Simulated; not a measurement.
# InSi2H5S at 4 levels of theory: results, times and hardware

InSi2H5S has 9 atoms, and is taken here as neutral and with spin multiplicity 1. A run at the CCSD(T)/def2-SVP level (105 basis functions) needed 6.9 s, on 2 threads of an Arm Neoverse V2. Every run below took under a minute.

Neighbour distances: In–S 2.58 Å, Si–S 2.14 Å, Si–Si 2.35 Å, Si–H 1.49 to 1.51 Å. Single points, computed with an electronic-structure code. Settings: core potential. Each run used 2 threads of an Arm Neoverse V2.

| Method | Basis | Energy (hartree) | Correlation energy (hartree) | HOMO–LUMO gap (eV) | Dipole (D) | Wall time | Notes |
| --- | --- | --- | --- | --- | --- | --- | --- |
| PBE0 | def2-TZVPD (233 functions) | −1170.03928 | – | 4.52 | 2.81 | 12 s | also forces |
| MP2 | def2-TZVPP (246 functions) | −1168.32743 | −0.69751 | – | – | 7.2 s | 19 frozen orbitals |
| CCSD(T) | def2-SVP (105 functions) | −1167.75602 | −0.47456 | – | – | 6.9 s | 19 frozen orbitals |

No ratio to PBE0/def2-TZVPD is drawn for MP2/def2-TZVPP or CCSD(T)/def2-SVP, since the runs differ in settings.

Another geometry was used too. Neighbour distances: In–S 2.54 Å, Si–S 2.12 Å, Si–Si 2.31 Å, Si–H 1.46 to 1.50 Å. Single point, run with an electronic-structure code. Settings: def2-SVP (105 functions); no search from other starts; core potential. r²SCAN-D4 took 2.2 s on 2 threads of an Arm Neoverse V2. Result: energy −1170.06713 hartree.

The CCSD(T)/def2-SVP run was launched with `dft run input.yaml --threads 2 --pin off --max-ram 4350MiB --events-out events.jsonl --progress --plain --runs-dir runs`.

Each time is the wall time of a single run on a host shared with other jobs, which makes it rough. The times of the program are those of a development build of December 2026. Unless noted, its times include a search for a lower state from other starts. Results belong to these settings; their convergence is not shown here.
